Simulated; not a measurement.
What HF and r²SCAN cost for CH6AlGaSi

CH6AlGaSi has 10 atoms, and is taken here as neutral and with spin multiplicity 1. A run at the r²SCAN-D4/def2-SVP level (112 basis functions) took 2.7 s, on 2 threads of an Arm Neoverse V1.

Neighbour distances include: Ga–Si 2.50 Å, Ga–Al 2.89 Å, Ga–C 2.13 Å, Al–Si 2.43 Å. Single points, computed with an electronic-structure code. Each run used 2 threads of an Arm Neoverse V1.

Method     Basis                     Energy (hartree)  Wall time  Notes
r²SCAN-D4  def2-SVP (112 functions)  −2497.89621       2.7 s      no search from other starts
HF         STO-3G (47 functions)     −2466.23877       0.62 s

No ratio is drawn from the two times, since the runs differ in settings.

The r²SCAN-D4/def2-SVP run was launched with:
    dft run input.yaml --threads 2 --pin off --max-ram 4350MiB --events-out events.jsonl --progress --plain --runs-dir runs

Times are wall-clock times, each measured once on a shared host, where other jobs can slow it. The program was a development build of December 2026, and later builds may differ in speed. Unless noted, its times include a search for a lower state from other starts. The results hold for the settings shown, and need not be converged.
